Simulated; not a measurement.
How long does CCSDT(Q) take for CHAlS?

CHAlS has 4 atoms, and is taken here with a charge of +1 and with spin multiplicity 2. A run at the CCSDT(Q)/cc-pVDZ level (55 basis functions) took 8.6 min, on 1 thread of an Arm Neoverse V1. Every run below took under ten minutes.

Neighbour distances: Al–S 2.02 Å, Al–C 1.95 Å, C–H 1.10 Å. Single points, run with an electronic-structure code. Settings: cc-pVDZ (55 functions). Each run used 1 thread of an Arm Neoverse V1.

Method         Energy (hartree)  Correlation energy (hartree)  Wall time  Notes
LDA            −676.07328        –                             9.0 s      unrestricted
PBE            −678.52500        –                             11 s       unrestricted
r²SCAN         −678.81215        –                             35 s       unrestricted; also forces
HF             −677.54896        –                             4.9 s      unrestricted
B3LYP          −678.92079        –                             14 s       unrestricted
PBE0           −678.58419        –                             18 s       unrestricted; also forces
ωB97X-V        −678.76122        –                             62 s       unrestricted
B2PLYP         −678.58786        –                             20 s       11 frozen orbitals; unrestricted
MP2            −677.76900        −0.22004                      8.5 s      11 frozen orbitals; unrestricted; also forces
RPA@PBE        −677.95432        −0.46160                      14 s       11 frozen orbitals; unrestricted
MRCISD+Q(9,9)  −677.81514        –                             42 s       frozen core; restricted open-shell
CCSD(T)        −677.81602        −0.26706                      58 s       11 frozen orbitals; unrestricted; also forces
CCSDT(Q)       −677.81875        −0.26979                      8.6 min    11 frozen orbitals; unrestricted

No ratio to PBE is drawn for the higher levels, because of different settings or searches for a lower state. ⟨S²⟩ of the unrestricted determinant reaches 1.77, against 0.75 for a pure spin state. CCSDT(Q) lies 2.73 millihartree below CCSD(T).

The CCSDT(Q) run was launched with:
    dft run in.yaml --threads 1 --pin off --events-out ev --progress --plain --max-ram 2393MiB

Each time is the wall time of a single run on a host shared with other jobs, which makes it rough. The times of the program are those of a development build of December 2026. Unless noted, its times include a search for a lower state from other starts. Results belong to these settings; their convergence is not shown here.
